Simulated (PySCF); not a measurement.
# Timings for KNH2: RPA@PBE and G₀W₀@PBE0

The system is KNH2 in a periodic box. A run at the G₀W₀@PBE0 level (4 atoms, 1×1×1 k mesh) needed 12 s in PySCF, on 2 threads of an Intel Xeon at 2.7 GHz, building on an earlier run.

Cell: 4 atoms, edges of 12.000, 11.000 and 12.000 Å, angles of 90°. Single points, run with PySCF 2.14.0. Settings: Gaussian basis def2-svp (all-electron); a 1×1×1 k mesh; no spin polarisation; integrals read from an earlier run. Each run used 2 threads of an Intel Xeon at 2.7 GHz.
- RPA@PBE (6 frozen bands; time includes a second solve with a finite-size correction): 19 s; correlation energy −2.520 eV/atom
- G₀W₀@PBE0 (6 frozen bands): 12 s; gap 4.24 eV

No cost ratio is given, because of a start from an earlier run. The 4.24 eV of G₀W₀@PBE0 is a quasiparticle gap; its starting point has 2.18 eV.

The G₀W₀@PBE0 run was launched with `OMP_NUM_THREADS=2 python -u run.py > log`.

Times are wall-clock times, each measured once on a host shared with other jobs, which makes it rough. Gaps lie between the cell's highest filled and lowest empty level on the k mesh. Results belong to these settings; their convergence is not shown here.
